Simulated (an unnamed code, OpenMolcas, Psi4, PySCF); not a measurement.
# CH2S at 17 levels of theory: results, times and hardware

CH2S (SMILES [CH2][S-]) has 4 atoms, and is taken here with a charge of −1 and with spin multiplicity 2. A run at the CCSD(T)/aug-cc-pVDZ level (68 basis functions) finished in Psi4, on 1 thread of an AMD EPYC 9R45 (Zen 5).

Neighbour distances: C–S 1.70 Å, C–H 1.09 Å. Single points, computed with the unnamed code. Settings: STO-3G (16 functions); unrestricted. Each one ran with 1 thread of an Arm Neoverse V1.

| Method | Energy (hartree) | Correlation energy (hartree) | Wall time | Notes |
| --- | --- | --- | --- | --- |
| BLYP | −432.31016 | – | 1.1 s |  |
| PBE | −432.14000 | – | 1.1 s |  |
| r²SCAN | −432.34638 | – | 3.3 s |  |
| HF | −431.48662 | – | 0.10 s |  |
| B3LYP | −432.38454 | – | 1.1 s |  |
| PBE0 | −432.20868 | – | 1.2 s |  |
| ωB97M-V | −432.40372 | – | 17 s |  |
| B2PLYP | −432.13697 | – | 1.4 s | 6 frozen orbitals |
| MP2 | −431.54612 | −0.05951 | 0.10 s | 6 frozen orbitals |
| RPA@PBE | −431.61719 | −0.13804 | 1.4 s | 6 frozen orbitals |
| CCSD(T) | −431.56718 | −0.08056 | 0.18 s | 6 frozen orbitals |
| CCSDT | −431.56743 | −0.08081 | 0.38 s | 6 frozen orbitals |
| CCSDT(Q) | −431.56750 | −0.08088 | 0.58 s | 6 frozen orbitals |
| CCSDTQ | −431.56751 | −0.08089 | 24 s | 6 frozen orbitals |
| full CI | −431.56750 | – | 0.28 s | 6 frozen orbitals |

No ratio to PBE is drawn for the higher levels, because of different settings or searches for a lower state. CCSDTQ lies 0.33 millihartree below CCSD(T).

The geometry is the same as above. Single points, computed with PySCF 2.14.0. Settings: STO-6G (16 functions); unrestricted. Each run used 1 thread of an Arm Neoverse V1.

| Method | Energy (hartree) | Correlation energy (hartree) | Notes |
| --- | --- | --- | --- |
| PBE | −435.53925 | – |  |
| r²SCAN | −435.74853 | – |  |
| PBE0 | −435.59998 | – |  |
| B2PLYP | −435.52722 | – | 6 frozen orbitals |
| MP2 | −434.91972 | −0.06043 | 6 frozen orbitals |
| CISD | −434.93774 | −0.07845 | 6 frozen orbitals |
| CCSD(T) | −434.94104 | −0.08175 | 6 frozen orbitals |
| CCSDT | −434.94129 | −0.08201 | 6 frozen orbitals |

The highest filled level lies above zero in at least one run, where the extra charge is then held only by the finite basis. CCSDT lies 0.25 millihartree below CCSD(T).

The geometry is the same as above. Single points, computed with OpenMolcas 26.06. Settings: STO-3G (16 functions); unrestricted. Each run used 1 thread of an Arm Neoverse V1.

| Method | Energy (hartree) |
| --- | --- |
| PBE | −432.14000 |
| r²SCAN | −432.34639 |
| HF | −431.48662 |
| PBE0 | −432.20868 |

The highest filled level lies above zero in at least one run, where the extra charge is then held only by the finite basis.

The geometry is the same as above. Single points, run with Psi4 1.11.

| Method | Basis | Energy (hartree) | Correlation energy (hartree) | Hardware | Notes |
| --- | --- | --- | --- | --- | --- |
| PW91 | cc-pVDZ (42 functions) | −437.43119 | – | 1 thread, AMD EPYC 7B13 (Zen 3) | unrestricted; density fitting; also forces |
| r²SCAN | cc-pVDZ (42 functions) | −437.41370 | – | 1 thread, AMD EPYC 7B13 (Zen 3) | unrestricted; also forces |
| HF | def2-SVP (42 functions) | −436.35028 | – | 1 thread, AMD EPYC 7B13 (Zen 3) | unrestricted; also forces |
| PBE0 | def2-SVP (42 functions) | −437.11264 | – | 1 thread, Intel Xeon Platinum 8259CL (Cascade Lake) | unrestricted; also forces |
| CISD | 6-31G* (38 functions) | −437.71672 | −0.24658 | 1 thread, Intel Xeon 6975P-C (Granite Rapids) | 6 frozen orbitals; restricted open-shell; sfX2C; Cartesian functions |
| CCSD(T) | aug-cc-pVDZ (68 functions) | −436.86136 | −0.32319 | 1 thread, AMD EPYC 9R45 (Zen 5) | 6 frozen orbitals; unrestricted |

No ratio to PW91/cc-pVDZ is drawn for the higher levels, since the runs differ in hardware or settings. The highest filled level lies above zero in at least one run, where the extra charge is then held only by the finite basis.

The CCSD(T)/aug-cc-pVDZ run was launched with `psi4 -n 1 ch2s.inp ch2s.out`.

Times are wall-clock times, each measured once on a host shared with other jobs, which makes it rough. The unnamed code was a development build of December 2026, and later builds may differ in speed. Unless noted, its times include a search for a lower state from other starts. Results belong to these settings; their convergence is not shown here.
